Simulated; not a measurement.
# C2H6N2: results and run times by method

C2H6N2 (SMILES NC=CN) has 10 atoms, and is taken here as neutral and with spin multiplicity 3, which need not be its ground state. A run at the PBE0-DH/def2-SVP level (86 basis functions) needed 1.9 s, on 2 threads of an Intel Xeon Platinum 8375C (Ice Lake).

Neighbour distances: C–N 1.41 Å, C–C 1.33 Å, N–H 1.01 Å, C–H 1.08 Å. Single point, run with an electronic-structure code. Settings: def2-SVP (86 functions); unrestricted; no search from other starts. r²SCAN-D4 took 4.5 s on 2 threads of an Intel Xeon at 2.5 GHz (Skylake/Cascade Lake). Result: energy −188.90491 hartree.

Another geometry was used too. Neighbour distances: C–N 1.41 to 1.44 Å, C–C 1.34 Å, N–H 0.97 to 1.05 Å, C–H 0.99 to 1.16 Å. The geometry need not be a minimum. Single point, run with an electronic-structure code. Settings: def2-SVP (86 functions); unrestricted. PBE0-DH (4 frozen orbitals) took 1.9 s on 2 threads of an Intel Xeon Platinum 8375C (Ice Lake). Result: energy −188.76412 hartree.

The PBE0-DH run was launched with `dft run in.yaml --threads 2 --pin off --events-out ev --progress --plain --max-ram 4352MiB`.

Times are wall-clock times, each measured once on a host shared with other jobs, which makes it rough. The program was a development build of December 2026, and later builds may differ in speed. Unless noted, its times include a search for a lower state from other starts. Results belong to these settings; their convergence is not shown here.
